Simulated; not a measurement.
# C4H6B2O at 2 levels of theory: results, times and hardware

C4H6B2O (SMILES BC1=CC=C(O)B1) has 13 atoms, and is taken here as neutral and with spin multiplicity 1. A run at the r²SCAN-D4/def2-SVP level (128 basis functions) finished in 1.3 s, on 2 threads of an Intel Xeon 6975P-C (Granite Rapids). Every run below took under ten seconds.

Neighbour distances include: C–O 1.35 Å, C–C 1.35 to 1.46 Å, B–C 1.53 to 1.60 Å, O–H 0.96 Å. Single points, computed with an electronic-structure code. Hardware for each run: 2 threads of an Intel Xeon 6975P-C (Granite Rapids).

| Method | Basis | Energy (hartree) | HOMO–LUMO gap (eV) | Wall time | Notes |
| --- | --- | --- | --- | --- | --- |
| r²SCAN-D4 | def2-SVP (128 functions) | −280.50231 | 1.54 | 1.3 s | no search from other starts |
| HF | STO-3G (41 functions) | −275.61430 | – | 0.18 s |  |

No ratio is drawn from the two times, since the runs differ in settings.

The r²SCAN-D4/def2-SVP run was launched with `dft run input.yaml --threads 2 --pin off --max-ram 5220MiB --events-out events.jsonl --progress --plain --runs-dir runs`.

Times are wall-clock times, each measured once on a shared host, where other jobs can slow it. The program was a development build of December 2026, and later builds may differ in speed. Unless noted, its times include a search for a lower state from other starts. Results belong to these settings; their convergence is not shown here.
